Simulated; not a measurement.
# How long does CCSDT(Q) take for B2Cl?

B2Cl has 3 atoms, and is taken here as neutral and with spin multiplicity 4, which need not be its ground state. A run at the CCSDT(Q)/cc-pVTZ level (94 basis functions) finished in 26 s, on one NVIDIA H100 GPU and 2 threads of an AMD EPYC 7R13 (Zen 3).

Neighbour distances: B–Cl 1.68 Å, B–B 1.52 Å. Single points, computed with an electronic-structure code. Settings: unrestricted.

| Method | Basis | Energy (hartree) | Correlation energy (hartree) | Wall time | Hardware | Notes |
| --- | --- | --- | --- | --- | --- | --- |
| PBE | cc-pVTZ (94 functions) | −509.51351 | – | 3.3 s | 1 × NVIDIA H100 + 2 threads, AMD EPYC 7R13 (Zen 3) |  |
| B97M-V | cc-pVTZ (94 functions) | −509.69014 | – | 7.5 s | 1 × NVIDIA H100 + 2 threads, AMD EPYC 7R13 (Zen 3) |  |
| r²SCAN | cc-pVTZ (94 functions) | −509.72710 | – | 3.6 s | 1 × NVIDIA H100 + 2 threads, AMD EPYC 7R13 (Zen 3) |  |
| HF | cc-pVTZ (94 functions) | −508.79646 | – | 0.88 s | 1 thread, AMD EPYC 7R13 (Zen 3) |  |
| B3LYP | cc-pVTZ (94 functions) | −509.79848 | – | 9.5 s | 1 × NVIDIA H100 + 2 threads, AMD EPYC 7R13 (Zen 3) |  |
| PBE0 | cc-pVTZ (94 functions) | −509.56128 | – | 5.0 s | 1 × NVIDIA H100 + 2 threads, AMD EPYC 7R13 (Zen 3) |  |
| ωB97M-V | cc-pVTZ (94 functions) | −509.73482 | – | 8.0 s | 1 × NVIDIA H100 + 2 threads, AMD EPYC 7R13 (Zen 3) |  |
| B2PLYP | cc-pVTZ (94 functions) | −509.59629 | – | 5.5 s | 1 × NVIDIA H100 + 2 threads, AMD EPYC 7R13 (Zen 3) | 7 frozen orbitals |
| MP2 | cc-pVDZ (46 functions) | −509.01402 | −0.24199 | 2.7 s | 1 thread, AMD EPYC | no frozen orbitals; no search from other starts; also forces |
| RPA@PBE | cc-pVTZ (94 functions) | −509.32807 | −0.55661 | 10 s | 1 × NVIDIA H100 + 2 threads, AMD EPYC 7R13 (Zen 3) | 7 frozen orbitals |
| CCSD(T) | cc-pVTZ (94 functions) | −509.15026 | −0.35379 | 6.5 s | 1 × NVIDIA H100 + 2 threads, AMD EPYC 7R13 (Zen 3) | 7 frozen orbitals |
| CCSD(T) | def2-QZVPP (184 functions) | −509.18618 | −0.38180 | 10 s | 4 threads, Arm Neoverse V2 | 7 frozen orbitals |
| CCSDT(Q) | cc-pVTZ (94 functions) | −509.15244 | −0.35597 | 26 s | 1 × NVIDIA H100 + 2 threads, AMD EPYC 7R13 (Zen 3) | 7 frozen orbitals |

No ratio to PBE/cc-pVTZ is drawn for the higher levels, because of different hardware or settings or searches for a lower state. CCSDT(Q)/cc-pVTZ lies 2.18 millihartree below CCSD(T)/cc-pVTZ.

The CCSDT(Q)/cc-pVTZ run was launched with `dft run in.yaml --threads 2 --pin off --events-out ev --progress --plain --max-ram 24576MiB --backend cuda --devices 0, --max-vram 18GiB`.

Each time is the wall time of a single run on a shared host, where other jobs can slow it. Other jobs may have used the GPU too. The times of the program are those of a development build of December 2026. Unless noted, its times include a search for a lower state from other starts. The results hold for the settings shown, and need not be converged.
